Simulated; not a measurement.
The cost of calculations on C5H4ClNSe

C5H4ClNSe (SMILES ClC=Cc1cnc[se]1) has 12 atoms, and is taken here as neutral and with spin multiplicity 1. A run at the CCSD(T)/def2-SVP level (154 basis functions) finished in 51 s, on 4 threads of an Arm Neoverse V1. Every run below took under a minute.

Neighbour distances include: C–Se 1.87 Å, C–Cl 1.72 Å, C–N 1.29 to 1.36 Å, C–C 1.34 to 1.45 Å. Single points, run with an electronic-structure code. Each run used 4 threads of an Arm Neoverse V1.

Method   Basis                       Energy (hartree)  Correlation energy (hartree)  Wall time  Notes
MP2      def2-TZVPP (332 functions)  −3106.96184       −1.45040                      14 s       20 frozen orbitals
CCSD(T)  def2-SVP (154 functions)    −3106.04666       −1.27055                      51 s       20 frozen orbitals

No cost ratio is given, since the runs differ in settings.

Another geometry was used too. Neighbour distances include: C–Se 1.88 Å, C–Cl 1.71 Å, C–N 1.28 to 1.34 Å, C–C 1.33 to 1.44 Å. Single point, computed with an electronic-structure code. Settings: def2-SVP (154 functions); no search from other starts. r²SCAN-D4 took 2.6 s on 4 threads of an Arm Neoverse V1. Result: energy −3108.61315 hartree.

The CCSD(T)/def2-SVP run was launched with:
    dft run input.yaml --threads 4 --pin off --max-ram 7830MiB --events-out events.jsonl --progress --plain --runs-dir runs

Each time is the wall time of a single run on a host shared with other jobs, which makes it rough. The times of the program are those of a development build of December 2026. Unless noted, its times include a search for a lower state from other starts. Results belong to these settings; their convergence is not shown here.
